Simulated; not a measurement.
# How long does r²SCAN take for BSiH5O?

BSiH5O (SMILES [BH3-][O+]=[SiH2]) has 8 atoms, and is taken here as neutral and with spin multiplicity 1. A run at the r²SCAN-D4/def2-SVP level (71 basis functions) needed 1.0 s, on 2 threads of an Arm Neoverse V2.

Neighbour distances: Si–O 1.51 Å, B–O 1.58 Å, Si–H 1.45 Å, B–H 1.19 Å. Single points, run with an electronic-structure code. Hardware for each run: 2 threads of an Arm Neoverse V2.

| Method | Basis | Energy (hartree) | Wall time | Notes |
| --- | --- | --- | --- | --- |
| r²SCAN-D4 | def2-SVP (71 functions) | −392.26627 | 1.0 s | no search from other starts |
| HF | STO-3G (24 functions) | −386.65855 | 0.08 s |  |

No ratio is drawn from the two times, since the runs differ in settings.

The r²SCAN-D4/def2-SVP run was launched with `dft run input.yaml --threads 2 --pin off --max-ram 4350MiB --events-out events.jsonl --progress --plain --runs-dir runs`.

Each time is the wall time of a single run on a shared host, where other jobs can slow it. The times of the program are those of a development build of December 2026. Unless noted, its times include a search for a lower state from other starts. The results hold for the settings shown, and need not be converged.
